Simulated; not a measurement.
# The cost of calculations on CH4AlSe

CH4AlSe (SMILES [CH3][Al][SeH]) has 7 atoms, and is taken here as neutral and with spin multiplicity 2. A run at the CCSD(T)/def2-TZVPP level (177 basis functions) took 1.7 min, on 4 threads of an Arm Neoverse V1. Every run below took under five minutes.

Neighbour distances: Al–Se 2.34 Å, Al–C 1.97 Å, Se–H 1.47 Å, C–H 1.09 to 1.10 Å. Single points, run with an electronic-structure code. Settings: unrestricted. Hardware for each run: 4 threads of an Arm Neoverse V1.

| Method | Basis | Energy (hartree) | Correlation energy (hartree) | Dipole (D) | Wall time | Notes |
| --- | --- | --- | --- | --- | --- | --- |
| LDA | def2-TZVPP (177 functions) | −2679.66046 | – | – | 1.1 s |  |
| revPBE-D4 | def2-TZVPP (177 functions) | −2684.28178 | – | – | 2.0 s |  |
| B97M-V | def2-TZVPP (177 functions) | −2684.03023 | – | – | 9.0 s |  |
| r²SCAN-D4 | def2-TZVPP (177 functions) | −2684.46877 | – | 1.30 | 5.5 s | also forces |
| HSE06-D4 | def2-TZVPP (177 functions) | −2684.07980 | – | – | 3.1 s |  |
| LC-ωPBE | def2-TZVPP (177 functions) | −2684.08963 | – | – | 2.8 s |  |
| PBE0-D4 | def2-TZVPP (177 functions) | −2684.08566 | – | – | 2.9 s |  |
| PBE-QIDH | def2-TZVPP (177 functions) | −2683.66785 | – | – | 3.8 s | 15 frozen orbitals |
| MP2 | def2-QZVPP (336 functions) | −2682.89086 | −0.82990 | – | 17 s | 15 frozen orbitals |
| RPA@PBE | def2-TZVPP (177 functions) | −2682.81585 | −0.85265 | – | 3.9 s | 15 frozen orbitals |
| CCSD(T) | def2-TZVPP (177 functions) | −2682.56474 | −0.55984 | – | 1.7 min | 15 frozen orbitals |

No ratio to LDA/def2-TZVPP is drawn for the higher levels, because of different settings or searches for a lower state.

The CCSD(T)/def2-TZVPP run was launched with `dft run in.yaml --threads 4 --pin off --events-out ev --progress --plain --max-ram 10444MiB`.

Times are wall-clock times, each measured once on a host shared with other jobs, which makes it rough. The program was a development build of December 2026, and later builds may differ in speed. Unless noted, its times include a search for a lower state from other starts. Results belong to these settings; their convergence is not shown here.
